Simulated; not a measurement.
C3H10GeOSi at 2 levels of theory: results, times and hardware

C3H10GeOSi (SMILES C=[CH][GeH2][O][SiH2]C) has 16 atoms, and is taken here as neutral and with spin multiplicity 3, which need not be its ground state. A run at the PBE0/def2-SVPD level (225 basis functions) took 9.6 s, on 4 threads of an Arm Neoverse V2.

Neighbour distances include: Ge–O 1.80 Å, Ge–C 1.95 Å, Si–O 1.68 Å, Si–C 1.88 Å. Single point, computed with an electronic-structure code. Settings: def2-SVPD (225 functions); unrestricted. PBE0 took 9.6 s on 4 threads of an Arm Neoverse V2. Result: energy −2560.84314 hartree.

Another geometry was used too. Neighbour distances include: Ge–O 1.75 Å, Ge–C 1.95 Å, Si–O 1.63 Å, Si–C 1.90 Å. Single point, computed with an electronic-structure code. Settings: def2-SVP (156 functions); unrestricted; no search from other starts. r²SCAN-D4 took 3.9 s on 4 threads of an Arm Neoverse V2. Result: energy −2561.29122 hartree.

The PBE0/def2-SVPD run was launched with:
    dft run input.yaml --threads 4 --pin off --max-ram 7830MiB --events-out events.jsonl --progress --plain --runs-dir runs

Each time is the wall time of a single run on a shared host, where other jobs can slow it. The times of the program are those of a development build of December 2026. Unless noted, its times include a search for a lower state from other starts. Results belong to these settings; their convergence is not shown here.
